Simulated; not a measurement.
# What PBE and r²SCAN cost for LuAl3C3

The system is a crystal of composition LuAl3C3. A relaxation of cell and atoms at the r²SCAN level (14 atoms, 12×12×2 k mesh) needed 2.6 min, on 1 thread of an Arm Neoverse V2.

Starting cell: 14 atoms, space group P6_3/mmc, edges of 3.382, 3.382 and 17.051 Å, angles of 90°, 90° and 120°, 12.06 Å³ per atom. Relaxations of cell and atoms, computed with an electronic-structure code. Settings: a 12×12×2 k mesh; no spin polarisation. Each one ran with 1 thread of an Arm Neoverse V2.

| Method | Basis | Relaxed volume (Å³/atom) | Gap (eV) | Wall time |
| --- | --- | --- | --- | --- |
| PBE | PAW, 420 eV | 12.27 | none | 2.4 min |
| r²SCAN | PAW, 500 eV | 12.10 | 0.28 | 2.6 min |

No ratio is drawn from the two times, since the runs differ in settings.

The r²SCAN run was launched with `dft run input.yaml --threads 1 --pin off --max-ram 2560MiB --backend cpu --events-out ev --progress --plain --runs-dir out`.

Times are wall-clock times, each measured once on a host shared with other jobs, which makes it rough. The times of the program are those of a development build of December 2026. Gaps are read on the k mesh, which can miss the band edges. Results belong to these settings; their convergence is not shown here.
